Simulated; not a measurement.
# The cost of calculations on CH3AlGaSi

CH3AlGaSi (SMILES [H].[Si][Al][CH2][Ga]) has 7 atoms, and is taken here as neutral and with spin multiplicity 2. A run at the r²SCAN-D4/def2-SVP level (97 basis functions) took 3.3 s, on 2 threads of an Intel Xeon Platinum 8375C (Ice Lake). Every run below took under ten seconds.

Neighbour distances: Ga–C 2.29 Å, Al–Si 2.35 Å, Al–C 1.96 Å, C–H 1.11 Å. No bond of normal length joins CH2AlGaSi and H, which come within 2.07 Å. Single points, computed with an electronic-structure code. Settings: unrestricted. Each run used 2 threads of an Intel Xeon Platinum 8375C (Ice Lake).

| Method | Basis | Energy (hartree) | Wall time | Notes |
| --- | --- | --- | --- | --- |
| r²SCAN-D4 | def2-SVP (97 functions) | −2496.02953 | 3.3 s | no search from other starts |
| HF | STO-3G (44 functions) | −2464.54626 | 8.4 s |  |

No ratio is drawn from the two times, since the runs differ in settings. ⟨S²⟩ of the unrestricted determinant reaches 1.83, against 0.75 for a pure spin state.

The r²SCAN-D4/def2-SVP run was launched with `dft run input.yaml --threads 2 --pin off --max-ram 4350MiB --events-out events.jsonl --progress --plain --runs-dir runs`.

Times are wall-clock times, each measured once on a host shared with other jobs, which makes it rough. The times of the program are those of a development build of December 2026. Unless noted, its times include a search for a lower state from other starts. Results belong to these settings; their convergence is not shown here.
